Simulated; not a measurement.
# How long does HSE06 take for Ti8O16F?

The system is a supercell of composition Ti8O16F with a charge of −1 per cell. A run at the HSE06 level (25 atoms, 1×1×1 shifted k mesh) needed 9.0 s, on 8 threads of an AMD EPYC 9R45 (Zen 5), building on an earlier run. Every run below took under ten seconds.

Cell: 25 atoms, edges of 7.597, 7.597 and 5.545 Å, angles of 110°, 110° and 90°, 11.20 Å³ per atom. Single points with forces, computed with an electronic-structure code. Settings: a 1×1×1 shifted k mesh; no spin polarisation. Each one ran with 8 threads of an AMD EPYC 9R45 (Zen 5).
- PBE (plane waves to 550 eV with PAW (an earlier set)): 1.6 s; gap 2.79 eV, largest force 0.012 eV/Å
- r²SCAN (plane waves to 500 eV with PAW (an earlier set)): 2.3 s; gap 3.15 eV, largest force 0.157 eV/Å
- HSE06 (plane waves to 420 eV with PAW (an earlier set); started from an earlier run; also populations and analysis of states): 9.0 s; gap 4.43 eV, largest force 0.388 eV/Å

No ratio to PBE is drawn for r²SCAN or HSE06, since the runs differ in settings.

The HSE06 run was launched with `dft run input.yaml --threads 8 --pin off --max-ram 19783MiB --backend cpu --events-out ev --progress --plain --runs-dir out`.

Times are wall-clock times, each measured once on a host shared with other jobs, which makes it rough. The program was a development build of December 2026, and later builds may differ in speed. Gaps lie between the cell's highest filled and lowest empty level on the k mesh. The 1×1×1 mesh is coarse, and a denser one would cost more. The results hold for the settings shown, and need not be converged.
